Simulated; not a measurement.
# Timings for Ge2SiH: PBE, CCSDT(Q) and more

Ge2SiH has 4 atoms, and is taken here as neutral and with spin multiplicity 2. A run at the CCSDT(Q)/cc-pVDZ level (77 basis functions) took 5.0 min, on 1 thread of an Arm Neoverse V1.

Neighbour distances: Ge–Ge 2.40 Å, Ge–Si 2.33 Å, Si–H 1.54 Å. Single points, computed with an electronic-structure code. Settings: cc-pVDZ (77 functions). Each one ran with 1 thread of an Arm Neoverse V1.

| Method | Energy (hartree) | Correlation energy (hartree) | Dipole (D) | Wall time | Notes |
| --- | --- | --- | --- | --- | --- |
| PBE | −4443.19192 | – | – | 15 s | unrestricted |
| revPBE | −4443.59205 | – | – | 14 s | unrestricted |
| r²SCAN | −4443.90611 | – | 0.94 | 46 s | unrestricted; also forces |
| HF | −4440.10235 | – | – | 41 s | unrestricted |
| B3LYP | −4444.07011 | – | – | 14 s | unrestricted |
| PBE0 | −4443.31041 | – | 1.00 | 25 s | unrestricted; also forces |
| ωB97M-V | −4443.69938 | – | 0.65 | 1.9 min | unrestricted; also forces |
| B2PLYP | −4442.99252 | – | – | 29 s | 33 frozen orbitals; unrestricted |
| RPA@PBE | −4440.49301 | −0.45375 | – | 24 s | 33 frozen orbitals; unrestricted |
| CCSD(T) | −4440.38225 | −0.29232 | – | 2.0 min | 33 frozen orbitals; restricted open-shell; also forces |
| CCSDT(Q) | −4440.38727 | −0.29733 | – | 5.0 min | 33 frozen orbitals; restricted open-shell |

No ratio to PBE is drawn for the higher levels, because of different settings or searches for a lower state. ⟨S²⟩ of the unrestricted determinant reaches 1.45, against 0.75 for a pure spin state. CCSDT(Q) lies 5.02 millihartree below CCSD(T). The T1 diagnostic reaches 0.057, so coupled cluster is less dependable here than usual.

The CCSDT(Q) run was launched with `dft run in.yaml --threads 1 --pin off --events-out ev --progress --plain --max-ram 2393MiB`.

Each time is the wall time of a single run on a shared host, where other jobs can slow it. The program was a development build of December 2026, and later builds may differ in speed. Unless noted, its times include a search for a lower state from other starts. Results belong to these settings; their convergence is not shown here.
